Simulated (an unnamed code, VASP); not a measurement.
# MgUO4 at 5 levels of theory: results, times and hardware

The system is a crystal of composition MgUO4. A run at the PBE0 level (6 atoms, 4×4×4 k mesh) needed 12 s in the unnamed code, on 8 threads of an Arm Neoverse V2.

Cell: 6 atoms, space group Cmmm, edges of 4.713, 4.713 and 3.488 Å, angles of 90°, 90° and 90.8°, 12.92 Å³ per atom. Single points with forces, stress and populations, run with the unnamed code. Settings: plane waves to 420 eV with PAW; a 4×4×4 k mesh; no spin polarisation. Each one ran with 8 threads of an Arm Neoverse V2.

| Method | Gap (eV) | Pressure (GPa) | Largest force (eV/Å) | Wall time | Notes |
| --- | --- | --- | --- | --- | --- |
| PBE | 1.72 | 0.0 | 0.006 | 0.78 s | also fields on a grid |
| HF | 13.17 | −9.6 | 2.513 | 17 s | also DOS |
| PBE0 | 4.40 | −7.5 | 1.097 | 12 s | also DOS and fields on a grid |

No ratio to PBE is drawn for PBE0, since the runs differ in settings. From PBE to PBE0 the gap goes from 1.72 to 4.40 eV.

Starting cell: 6 atoms, space group Cmmm, edges of 4.714, 4.714 and 3.488 Å, angles of 90°, 90° and 90.8°, 12.91 Å³ per atom. Relaxations at fixed volume, computed with the unnamed code. Settings: a 4×4×6 k mesh; no spin polarisation. Hardware for each run: 8 threads of an Arm Neoverse V2.

| Method | Basis | Gap (eV) | Wall time |
| --- | --- | --- | --- |
| BLYP-D3(BJ) | PAW, 420 eV | 1.67 | 3.8 s |
| r²SCAN+rVV10 | PAW, 500 eV | 1.95 | 13 s |

No ratio is drawn from the two times, since the runs differ in settings.

Cell: 6 atoms, space group Cmmm, edges of 4.713, 4.713 and 3.488 Å, angles of 90°, 90° and 90.8°, 12.92 Å³ per atom. Single points with forces, stress and fields on a grid, computed with VASP 6.6.1. Settings: plane waves to 520 eV with PAW (Mg, O, U); a 4×4×4 k mesh; no spin polarisation.

| Method | Gap (eV) | Pressure (GPa) | Largest force (eV/Å) | Notes |
| --- | --- | --- | --- | --- |
| PBE | 1.73 | −0.2 | 0.107 |  |
| HF | 13.11 | −8.9 | 2.302 |  |
| PBE0 | 4.39 | −7.4 | 0.943 | PRECFOCK = Fast |

From PBE to PBE0 the gap goes from 1.73 to 4.39 eV.

The PBE0 (unnamed code) run was launched with `dft run input.yaml --threads 8 --pin off --max-ram 12288MiB --backend cpu --events-out ev --progress --plain --runs-dir out`.

Each time is the wall time of a single run on a shared host, where other jobs can slow it. The unnamed code was a development build of December 2026, and later builds may differ in speed. Gaps are read on the k mesh, which can miss the band edges. The results hold for the settings shown, and need not be converged.
